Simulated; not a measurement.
# Timings for C4H3FO3: r²SCAN, CCSD(T) and more

C4H3FO3 (SMILES Cc1oc(=O)oc1F) has 11 atoms, and is taken here as neutral and with spin multiplicity 1. A run at the CCSD(T)/def2-SVP level (127 basis functions) needed 15 s, on 2 threads of an AMD EPYC 9R45 (Zen 5). Every run below took under a minute.

Neighbour distances: C–F 1.30 Å, C–O 1.18 to 1.39 Å, C–C 1.33 to 1.47 Å, C–H 1.10 Å. Single points, computed with an electronic-structure code. Each run used 2 threads of an AMD EPYC 9R45 (Zen 5).

| Method | Basis | Energy (hartree) | Correlation energy (hartree) | Wall time | Notes |
| --- | --- | --- | --- | --- | --- |
| MP2 | def2-TZVPP (290 functions) | −478.97933 | −1.55423 | 4.8 s | 8 frozen orbitals |
| CCSD(T) | def2-SVP (127 functions) | −478.15560 | −1.30420 | 15 s | 8 frozen orbitals |

No ratio is drawn from the two times, since the runs differ in settings.

Another geometry was used too. Neighbour distances: C–F 1.32 Å, C–O 1.18 to 1.38 Å, C–C 1.34 to 1.48 Å, C–H 1.09 Å. Single point, computed with an electronic-structure code. Settings: def2-SVP (127 functions); no search from other starts. r²SCAN-D4 took 1.2 s on 2 threads of an AMD EPYC 9R45 (Zen 5). Result: energy −479.13271 hartree.

The CCSD(T)/def2-SVP run was launched with `dft run input.yaml --threads 2 --pin off --max-ram 4350MiB --events-out events.jsonl --progress --plain --runs-dir runs`.

Each time is the wall time of a single run on a shared host, where other jobs can slow it. The times of the program are those of a development build of December 2026. Unless noted, its times include a search for a lower state from other starts. The results hold for the settings shown, and need not be converged.
